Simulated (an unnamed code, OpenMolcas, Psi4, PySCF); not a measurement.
CH4AlIn at 16 levels of theory: results, times and hardware

CH4AlIn (SMILES [CH2]1[AlH][InH]1) has 7 atoms, and is taken here as neutral and with spin multiplicity 1. A run at the CCSD(T)/def2-TZVPP level (179 basis functions) needed 51 s in the unnamed code, on 2 threads of an Arm Neoverse V1.

Neighbour distances include: In–Al 2.54 Å, In–C 2.44 Å, Al–C 1.87 Å, In–H 1.73 Å. Single points, computed with the unnamed code. Settings: core potential. Each run used 2 threads of an Arm Neoverse V1.

Method     Basis                       Energy (hartree)  Correlation energy (hartree)  HOMO–LUMO gap (eV)  Dipole (D)  Wall time  Notes
BLYP-D4    def2-TZVPP (179 functions)  −472.97730        –                             1.99                –           2.9 s
revPBE-D4  def2-TZVPP (179 functions)  −473.03118        –                             2.06                –           2.2 s
B97M-V     def2-TZVPP (179 functions)  −472.97878        –                             2.20                –           9.5 s
r²SCAN-D4  def2-TZVPP (179 functions)  −473.04795        –                             2.34                0.56        6.0 s      also forces
HSE06-D4   def2-TZVPP (179 functions)  −472.85487        –                             2.80                –           3.4 s
LC-ωPBE    def2-TZVPP (179 functions)  −472.93380        –                             7.65                –           3.0 s
PBE0-D4    def2-TZVPP (179 functions)  −472.86490        –                             3.54                –           2.8 s
B2PLYP     def2-TZVPP (179 functions)  −472.65506        –                             –                   –           7.0 s      10 frozen orbitals
MP2        def2-QZVPP (329 functions)  −472.02221        −0.74928                      –                   –           19 s       10 frozen orbitals
RPA@PBE    def2-TZVPP (179 functions)  −472.09030        −0.87384                      –                   –           6.0 s      10 frozen orbitals
CCSD(T)    def2-TZVPP (179 functions)  −471.84997        −0.58699                      –                   –           51 s       10 frozen orbitals

On like hardware and at like settings, B2PLYP/def2-TZVPP took about 2.5 times as long as BLYP-D4/def2-TZVPP, RPA@PBE/def2-TZVPP about 2.1 times and CCSD(T)/def2-TZVPP about 18 times. No ratio to BLYP-D4/def2-TZVPP is drawn for r²SCAN-D4/def2-TZVPP or MP2/def2-QZVPP, since the runs differ in settings.

Neighbour distances include: In–Al 2.54 Å, In–C 2.44 Å, Al–C 1.87 Å, In–H 1.73 Å. Single points, computed with PySCF 2.14.0.

Method   Basis                      Energy (hartree)  Correlation energy (hartree)  HOMO–LUMO gap (eV)  Dipole (D)  Notes
PBE      def2-SVPD (108 functions)  −472.69985        –                             2.03                0.55        core potential
r²SCAN   def2-SVPD (108 functions)  −472.91123        –                             2.33                0.56        core potential
B3LYP    def2-SVPD (108 functions)  −472.98553        –                             3.19                0.71        core potential
B2PLYP   def2-SVPD (108 functions)  −472.44780        –                             –                   –           10 frozen orbitals; core potential
MP2      STO-3G (45 functions)      −5961.61857       −0.13063                      –                   –           24 frozen orbitals; also forces
CCSD(T)  def2-SVPD (108 functions)  −471.49531        −0.36493                      –                   –           10 frozen orbitals; core potential

The geometry is the same as just above. Single points, computed with OpenMolcas 26.06. Settings: def2-SVPD (108 functions); core potential. Each one ran with 1 thread of an Intel Xeon 6975P-C (Granite Rapids).

Method   Energy (hartree)  Correlation energy (hartree)  HOMO–LUMO gap (eV)  Dipole (D)  Notes
PBE      −472.69985        –                             2.03                0.55        also forces
r²SCAN   −472.91114        –                             2.33                0.56        also forces
HF       −471.13038        –                             7.81                0.99        also forces
B3LYP    −472.98553        –                             3.19                0.71        also forces
B2PLYP   −472.44780        –                             –                   –           10 frozen orbitals
MP2      −471.44267        −0.31229                      –                   –           10 frozen orbitals
CCSD(T)  −471.49531        −0.36493                      –                   –           10 frozen orbitals; Cholesky decomposition

The geometry is the same as just above. Single points, run with Psi4 1.11. Settings: def2-SVPD (108 functions); core potential.

Method   Energy (hartree)  Correlation energy (hartree)  HOMO–LUMO gap (eV)  Dipole (D)  Notes
PBE      −472.69985        –                             2.03                0.55        also forces
r²SCAN   −472.91139        –                             2.33                0.56        also forces
PBE0     −472.72712        –                             3.54                0.71        also forces
CCSD(T)  −471.49531        −0.36493                      –                   –           10 frozen orbitals

No ratio to PBE is drawn for r²SCAN, PBE0 or CCSD(T), since the runs differ in hardware or settings.

The CCSD(T)/def2-TZVPP run was launched with:
    dft run in.yaml --threads 2 --pin off --events-out ev --progress --plain --max-ram 4352MiB

Each time is the wall time of a single run on a host shared with other jobs, which makes it rough. The times of the unnamed code are those of a development build of December 2026. Unless noted, its times include a search for a lower state from other starts. Results belong to these settings; their convergence is not shown here.
